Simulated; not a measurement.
How long does CCSD(T) take for GeBrF?

GeBrF has 3 atoms, and is taken here with a charge of +1 and with spin multiplicity 2. A run at the CCSD(T)/def2-TZVPP level (127 basis functions) finished in 36 s, on 4 threads of an Arm Neoverse V1.

Neighbour distances: Ge–Br 2.34 Å, Ge–F 1.75 Å. Single points, run with an electronic-structure code. Settings: unrestricted. Each one ran with 4 threads of an Arm Neoverse V1.

Method     Basis                       Energy (hartree)  Correlation energy (hartree)  Wall time  Notes
PBE-D4     def2-TZVPP (127 functions)  −4749.96950       –                             5.0 s
r²SCAN-D4  def2-TZVPP (127 functions)  −4750.68484       –                             17 s
B3LYP-D4   def2-TZVPP (127 functions)  −4750.82796       –                             3.8 s
PBE0-D4    def2-TZVPP (127 functions)  −4750.09569       –                             3.9 s
ωB97M-V    def2-TZVPP (127 functions)  −4750.46975       –                             16 s
B2PLYP     def2-TZVPP (127 functions)  −4749.94867       –                             9.0 s      19 frozen orbitals
MP2        def2-QZVPP (235 functions)  −4748.40951       −1.31784                      73 s       19 frozen orbitals
CCSD(T)    def2-TZVPP (127 functions)  −4747.74556       −0.75059                      36 s       19 frozen orbitals

No ratio to PBE-D4/def2-TZVPP is drawn for the higher levels, because of different settings or searches for a lower state.

The CCSD(T)/def2-TZVPP run was launched with:
    dft run in.yaml --threads 4 --pin off --events-out ev --progress --plain --max-ram 10444MiB

Each time is the wall time of a single run on a shared host, where other jobs can slow it. The program was a development build of December 2026, and later builds may differ in speed. Unless noted, its times include a search for a lower state from other starts. The results hold for the settings shown, and need not be converged.
